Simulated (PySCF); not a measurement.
# What CAM-B3LYP and PBE0 cost for C8H8O2

C8H8O2 (SMILES C=COC(=C)c1ccco1) has 18 atoms, and is taken here as neutral and with spin multiplicity 1. An NMR calculation at the PBE0/pcSseg-1 level (210 basis functions) finished in 95 s in PySCF, on 1 thread of an Intel Xeon at 2.5 GHz. Every run below took under five minutes.

Neighbour distances: C–O 1.35 to 1.36 Å, C–C 1.33 to 1.45 Å, C–H 1.09 to 1.10 Å. TDDFT calculation with polarisability, run with PySCF 2.14.0 (with in-house routines). Settings: def2-SVPD (270 functions); density fitting; continuum solvent, dimethylsulfoxide. CAM-B3LYP (6 singlets) took 2.8 min on 1 thread of an Intel Xeon at 2.5 GHz. Result: lowest singlet excitation 4.85 eV, HOMO–LUMO gap 7.56 eV.

The geometry is the same as above. NMR calculation, computed with PySCF 2.14.0 (with in-house routines). Settings: pcSseg-1 (210 functions); density fitting; continuum solvent, tetrahydrofuran. PBE0 took 95 s on 1 thread of an Intel Xeon at 2.5 GHz. Result: mean C shielding 55.1 ppm, mean H shielding 25.27 ppm, HOMO–LUMO gap 5.35 eV.

Times are wall-clock times, each measured once on a host shared with other jobs, which makes it rough. Results belong to these settings; their convergence is not shown here.
